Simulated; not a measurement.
# How long does HSE06 take for Y32N31?

The system is a supercell of composition Y32N31 with a charge of +3 per cell. A run at the HSE06 level (63 atoms, 1×1×1 shifted k mesh) finished in 22 s, on one NVIDIA GB300 GPU and 8 threads of an Arm Neoverse V2. Every run below took under a minute.

Cell: 63 atoms, edges of 9.713 Å, angles of 90°, 14.54 Å³ per atom. Single point with forces, populations and analysis of states, computed with an electronic-structure code. Settings: plane waves to 420 eV with PAW; a 1×1×1 shifted k mesh; no spin polarisation; symmetry off. HSE06 took 22 s on one NVIDIA GB300 GPU and 8 threads of an Arm Neoverse V2. Result: gap 1.26 eV, largest force 0.212 eV/Å.

Starting cell: 63 atoms, edges of 9.713 Å, angles of 90°, 14.54 Å³ per atom. Its atoms' positions may differ from those above. Relaxation of the atoms, computed with an electronic-structure code. Further output: populations. Settings: plane waves to 420 eV with PAW; a 1×1×1 shifted k mesh; no spin polarisation; symmetry off. PBEsol took 6.6 s on one NVIDIA GB300 GPU and 8 threads of an Arm Neoverse V2. Result: gap 0.55 eV.

The HSE06 run was launched with `dft run in.yaml --threads 8 --pin off --max-ram 118750MiB --runs-dir r --events-out ev --progress --plain --backend cuda --devices 0,`.

Each time is the wall time of a single run on a host shared with other jobs, which makes it rough. Other jobs may have used the GPU too. The program was a development build of December 2026, and later builds may differ in speed. Gaps lie between the cell's highest filled and lowest empty level on the k mesh. Results belong to these settings; their convergence is not shown here.
